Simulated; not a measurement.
# How long does CCSD(T) take for C2H4AlB?

C2H4AlB (SMILES [BH2][AlH][C]#C) has 8 atoms, and is taken here as neutral and with spin multiplicity 1. A run at the CCSD(T)/def2-TZVPP level (191 basis functions) needed 28 s, on 2 threads of an Arm Neoverse V2.

Neighbour distances include: Al–C 1.91 Å, Al–B 2.12 Å, C–C 1.21 Å, Al–H 1.59 Å. Single points, computed with an electronic-structure code. Settings: def2-TZVPP (191 functions). Hardware for each run: 2 threads of an Arm Neoverse V2.

| Method | Energy (hartree) | Correlation energy (hartree) | HOMO–LUMO gap (eV) | Wall time | Notes |
| --- | --- | --- | --- | --- | --- |
| PBE-D4 | −345.53358 | – | – | 1.6 s |  |
| r²SCAN-D4 | −345.72589 | – | – | 3.0 s |  |
| B3LYP-D4 | −345.86860 | – | – | 1.8 s |  |
| PBE0-D4 | −345.57112 | – | 5.06 | 2.0 s |  |
| ωB97M-V | −345.75673 | – | – | 6.0 s |  |
| CCSD(T) | −345.14467 | −0.52947 | – | 28 s | 8 frozen orbitals |

With matching settings and hardware, r²SCAN-D4 took about 1.9 times as long as PBE-D4, ωB97M-V about 3.9 times and CCSD(T) about 18 times.

The CCSD(T) run was launched with `dft run in.yaml --threads 2 --pin off --events-out ev --progress --plain --max-ram 4352MiB`.

Each time is the wall time of a single run on a host shared with other jobs, which makes it rough. The times of the program are those of a development build of December 2026. Unless noted, its times include a search for a lower state from other starts. The results hold for the settings shown, and need not be converged.
